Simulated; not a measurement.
# The cost of calculations on C9H10

C9H10 (SMILES CC1=CC2C3C=CC1C32) has 19 atoms, and is taken here as neutral and with spin multiplicity 1. A run at the r²SCAN-D4/def2-SVP level (176 basis functions) took 2.4 s, on 2 threads of an Intel Xeon 6975P-C (Granite Rapids). Every run below took under ten seconds.

Neighbour distances: C–C 1.33 to 1.55 Å, C–H 1.08 to 1.09 Å. Single points, run with an electronic-structure code. Each one ran with 2 threads of an Intel Xeon 6975P-C (Granite Rapids).
- r²SCAN-D4 (def2-SVP, 176 functions; no search from other starts): 2.4 s; energy −348.43890 hartree, HOMO–LUMO gap 4.90 eV
- HF (STO-3G, 55 functions): 0.36 s; energy −342.39581 hartree

No cost ratio is given, since the runs differ in settings.

The r²SCAN-D4/def2-SVP run was launched with `dft run input.yaml --threads 2 --pin off --max-ram 5220MiB --events-out events.jsonl --progress --plain --runs-dir runs`.

Times are wall-clock times, each measured once on a shared host, where other jobs can slow it. The program was a development build of December 2026, and later builds may differ in speed. Unless noted, its times include a search for a lower state from other starts. Results belong to these settings; their convergence is not shown here.
